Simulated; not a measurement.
# How long does r²SCAN take for CaYb2O3?

The system is a crystal of composition CaYb2O3. A run at the r²SCAN level (6 atoms, 12×12×12 k mesh) took 53 s, on 1 thread of an Intel Xeon 6975P-C (Granite Rapids).

Cell: 6 atoms, space group I4/mmm, edges of 7.629 Å, angles of 154.2°, 154.2° and 36.9°, 14.04 Å³ per atom. Single points with forces and stress, run with an electronic-structure code. Settings: a 12×12×12 k mesh; no spin polarisation. Each run used 1 thread of an Intel Xeon 6975P-C (Granite Rapids).
- PBE (plane waves to 420 eV with PAW; also bands on a path, DOS, Bader charges, populations and fields on a grid): 80 s; no gap, pressure 0.0 GPa, largest force 0.002 eV/Å
- r²SCAN (plane waves to 500 eV with PAW): 53 s; no gap, pressure −3.2 GPa, largest force 0.019 eV/Å

No ratio is drawn from the two times, since the runs differ in settings.

The r²SCAN run was launched with `dft run input.yaml --threads 1 --pin off --max-ram 2560MiB --backend cpu --events-out ev --progress --plain --runs-dir out`.

Times are wall-clock times, each measured once on a shared host, where other jobs can slow it. The times of the program are those of a development build of December 2026. The results hold for the settings shown, and need not be converged.
